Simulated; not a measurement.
# C2H7InO at 2 levels of theory: results, times and hardware

C2H7InO has 11 atoms, and is taken here as neutral and with spin multiplicity 1. A run at the r²SCAN-D4/def2-SVP level (103 basis functions) finished in 2.3 s, on 2 threads of an Arm Neoverse V1.

Neighbour distances: In–O 1.93 Å, C–C 1.52 Å, O–H 0.95 Å, C–H 1.09 Å. No bond of normal length joins C2H6 and InHO, which come within 3.19 Å. Single points, run with an electronic-structure code. Hardware for each run: 2 threads of an Arm Neoverse V1.
- r²SCAN-D4 (def2-SVP, 103 functions; no search from other starts; core potential): 2.3 s; energy −345.66554 hartree
- HF (STO-3G, 49 functions): 0.63 s; energy −5835.55881 hartree

No ratio is drawn from the two times, since the runs differ in settings.

The r²SCAN-D4/def2-SVP run was launched with `dft run input.yaml --threads 2 --pin off --max-ram 4350MiB --events-out events.jsonl --progress --plain --runs-dir runs`.

Each time is the wall time of a single run on a host shared with other jobs, which makes it rough. The times of the program are those of a development build of December 2026. Unless noted, its times include a search for a lower state from other starts. Results belong to these settings; their convergence is not shown here.
